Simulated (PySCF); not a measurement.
# Timings for C5H9F3Ge: PBE and PBE0

C5H9F3Ge (SMILES CC1(C(F)(F)F)[CH2][GeH2][CH2]1) has 18 atoms, and is taken here as neutral and with spin multiplicity 1. An NMR calculation at the PBE0/pcSseg-1 level (222 basis functions) needed 48 s in PySCF, on 1 thread of an Arm Neoverse V1. Every run below took under five minutes.

Neighbour distances include: Ge–C 1.98 Å, C–F 1.34 Å, C–C 1.52 to 1.56 Å, Ge–H 1.54 Å. NMR calculations, run with PySCF 2.14.0 (with in-house routines). Settings: pcSseg-1 (222 functions); density fitting. Hardware for each run: 1 thread of an Arm Neoverse V1.
- PBE: 60 s; mean C shielding 125.4 ppm, mean H shielding 28.92 ppm, HOMO–LUMO gap 6.58 eV
- PBE0 (continuum solvent, chloroform; also field gradients): 48 s; mean C shielding 132.8 ppm, mean H shielding 28.99 ppm, HOMO–LUMO gap 8.64 eV

No ratio is drawn from the two times, since the runs differ in settings.

Each time is the wall time of a single run on a shared host, where other jobs can slow it. Results belong to these settings; their convergence is not shown here.
